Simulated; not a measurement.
# Timings for CoHOCl5: PBE, RPA@PBE and more

CoHOCl5 has 8 atoms, and is taken here with a charge of −3 and with spin multiplicity 1. A run at the RPA@PBE/def2-TZVPD level (327 basis functions) needed 2.7 min, on 4 threads of an Intel Xeon Platinum 8259CL (Cascade Lake), building on an earlier run.

Neighbour distances: Co–Cl 2.36 to 2.48 Å, Co–O 1.90 Å, O–H 0.98 Å. Single points, computed with an electronic-structure code. Settings: def2-TZVPD (327 functions); no search from other starts; started from an earlier run. Hardware for each run: 4 threads of an Intel Xeon Platinum 8259CL (Cascade Lake).

| Method | Energy (hartree) | Correlation energy (hartree) | HOMO–LUMO gap (eV) | Wall time | Notes |
| --- | --- | --- | --- | --- | --- |
| PBE-D4 | −3758.54629 | – | 0.47 | 9.5 s | also forces |
| r²SCAN-D4 | −3759.58255 | – | 1.12 | 14 s |  |
| LC-ωPBE | −3758.86685 | – | 7.31 | 23 s |  |
| PBE0-D4 | −3758.68157 | – | 3.52 | 26 s |  |
| PBE-QIDH | −3758.05044 | – | – | 42 s | 31 frozen orbitals |
| MP2 | −3756.12757 | −1.81290 | – | 45 s | 31 frozen orbitals |
| RPA@PBE | −3757.02049 | −2.94339 | – | 2.7 min | 31 frozen orbitals |

No ratio to PBE-D4 is drawn for the higher levels, since the runs differ in settings. The highest filled level lies above zero in at least one run, where the extra charge is then held only by the finite basis.

The RPA@PBE run was launched with `dft run in.yaml --threads 4 --pin off --events-out ev --progress --plain --max-ram 8704MiB`.

Each time is the wall time of a single run on a shared host, where other jobs can slow it. The program was a development build of December 2026, and later builds may differ in speed. Results belong to these settings; their convergence is not shown here.
